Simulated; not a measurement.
# Timings for Na3Sn5: PBE, RPA@PBE and more

Na3Sn5 has 8 atoms, and is taken here with a charge of −1 and with spin multiplicity 1. A run at the RPA@PBE/def2-SVPD level (214 basis functions) took 26 s, on 4 threads of an Arm Neoverse V1, building on an earlier run. Every run below took under a minute.

Neighbour distances: Sn–Sn 2.91 to 3.25 Å, Na–Sn 3.27 to 3.33 Å, Na–Na 3.36 to 3.66 Å. Single points, computed with an electronic-structure code. Settings: no search from other starts; core potential; started from an earlier run. Each run used 4 threads of an Arm Neoverse V1.

| Method | Basis | Energy (hartree) | Correlation energy (hartree) | HOMO–LUMO gap (eV) | Wall time | Notes |
| --- | --- | --- | --- | --- | --- | --- |
| PBE-D4 | def2-SVP (175 functions) | −1558.20565 | – | 1.29 | 6.5 s | also forces |
| revPBE-D4 | def2-SVP (175 functions) | −1558.66433 | – | 1.30 | 5.5 s |  |
| r²SCAN-D4 | def2-SVP (175 functions) | −1558.84660 | – | 1.36 | 16 s |  |
| PBE0-D4 | def2-SVP (175 functions) | −1558.27827 | – | 2.22 | 12 s |  |
| r²SCANh-D4 | def2-SVP (175 functions) | −1558.78184 | – | 1.71 | 18 s |  |
| B2PLYP | def2-SVP (175 functions) | −1556.79435 | – | – | 22 s | 23 frozen orbitals |
| MP2 | def2-SVPD (214 functions) | −1553.00999 | −0.64009 | – | 25 s | 23 frozen orbitals |
| RPA@PBE | def2-SVPD (214 functions) | −1553.26626 | −0.97107 | – | 26 s | 23 frozen orbitals |

No ratio to PBE-D4/def2-SVP is drawn for the higher levels, since the runs differ in settings.

The RPA@PBE/def2-SVPD run was launched with `dft run in.yaml --threads 4 --pin off --events-out ev --progress --plain --max-ram 4787MiB`.

Each time is the wall time of a single run on a shared host, where other jobs can slow it. The program was a development build of December 2026, and later builds may differ in speed. The results hold for the settings shown, and need not be converged.
